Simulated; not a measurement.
# C4H7NS at 2 levels of theory: results, times and hardware

C4H7NS (SMILES SCC1CC=N1) has 13 atoms, and is taken here as neutral and with spin multiplicity 1. A run at the r²SCAN-D4/def2-SVP level (123 basis functions) took 2.8 s, on 2 threads of an Intel Xeon at 2.7 GHz.

Neighbour distances include: C–S 1.83 Å, C–N 1.28 to 1.48 Å, C–C 1.49 to 1.55 Å, S–H 1.33 Å. Single points, run with an electronic-structure code. Hardware for each run: 2 threads of an Intel Xeon at 2.7 GHz.

| Method | Basis | Energy (hartree) | Wall time | Notes |
| --- | --- | --- | --- | --- |
| r²SCAN-D4 | def2-SVP (123 functions) | −609.08832 | 2.8 s | no search from other starts |
| HF | STO-3G (41 functions) | −600.54998 | 0.45 s |  |

No ratio is drawn from the two times, since the runs differ in settings.

The r²SCAN-D4/def2-SVP run was launched with `dft run input.yaml --threads 2 --pin off --max-ram 4350MiB --events-out events.jsonl --progress --plain --runs-dir runs`.

Each time is the wall time of a single run on a shared host, where other jobs can slow it. The times of the program are those of a development build of December 2026. Unless noted, its times include a search for a lower state from other starts. The results hold for the settings shown, and need not be converged.
